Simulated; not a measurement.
CH10AlNSi at 12 levels of theory: results, times and hardware

CH10AlNSi has 14 atoms, and is taken here as neutral and with spin multiplicity 1. A run at the CCSD(T)/def2-TZVPP level (286 basis functions) finished in 1.8 min, on 8 threads of an AMD EPYC 7R43 (Zen 3).

Neighbour distances include: Al–N 1.77 Å, C–N 1.45 Å, Si–H 1.48 to 1.50 Å, Al–H 1.58 to 1.59 Å. No bond of normal length joins CH6AlN and SiH4, which come within 2.24 Å. The geometry need not be a minimum. Single points, computed with an electronic-structure code. Hardware for each run: 8 threads of an AMD EPYC 7R43 (Zen 3).

Method     Basis                       Energy (hartree)  Correlation energy (hartree)  HOMO–LUMO gap (eV)  Wall time  Notes
LDA        def2-TZVPP (286 functions)  −627.71727        –                             –                   1.6 s
PBE-D4     def2-TZVPP (286 functions)  −630.41639        –                             –                   2.2 s
B97M-V     def2-TZVPP (286 functions)  −630.70646        –                             –                   6.5 s
r²SCAN-D4  def2-TZVPP (286 functions)  −630.72620        –                             –                   4.0 s
HF         STO-3G (38 functions)       −621.56816        –                             –                   0.20 s
B3LYP-D4   def2-TZVPP (286 functions)  −630.91768        –                             –                   3.1 s
PBE0-D4    def2-TZVPP (286 functions)  −630.48681        –                             6.27                3.3 s
ωB97M-V    def2-TZVPP (286 functions)  −630.73186        –                             –                   7.0 s
PBE-QIDH   def2-TZVPP (286 functions)  −630.29594        –                             –                   7.0 s      12 frozen orbitals
MP2        def2-QZVPP (554 functions)  −629.73484        −0.67049                      –                   22 s       12 frozen orbitals
RPA@PBE    def2-TZVPP (286 functions)  −630.13908        −1.15305                      –                   7.5 s      12 frozen orbitals
CCSD(T)    def2-TZVPP (286 functions)  −629.75812        −0.71552                      –                   1.8 min    12 frozen orbitals

With matching settings and hardware, PBE-QIDH/def2-TZVPP took about 3.2 times as long as PBE-D4/def2-TZVPP, RPA@PBE/def2-TZVPP about 3.4 times and CCSD(T)/def2-TZVPP about 50 times. No ratio to PBE-D4/def2-TZVPP is drawn for MP2/def2-QZVPP, since the runs differ in settings.

The CCSD(T)/def2-TZVPP run was launched with:
    dft run in.yaml --threads 8 --pin off --events-out ev --progress --plain --max-ram 19148MiB

Times are wall-clock times, each measured once on a shared host, where other jobs can slow it. The program was a development build of December 2026, and later builds may differ in speed. Unless noted, its times include a search for a lower state from other starts. Results belong to these settings; their convergence is not shown here.
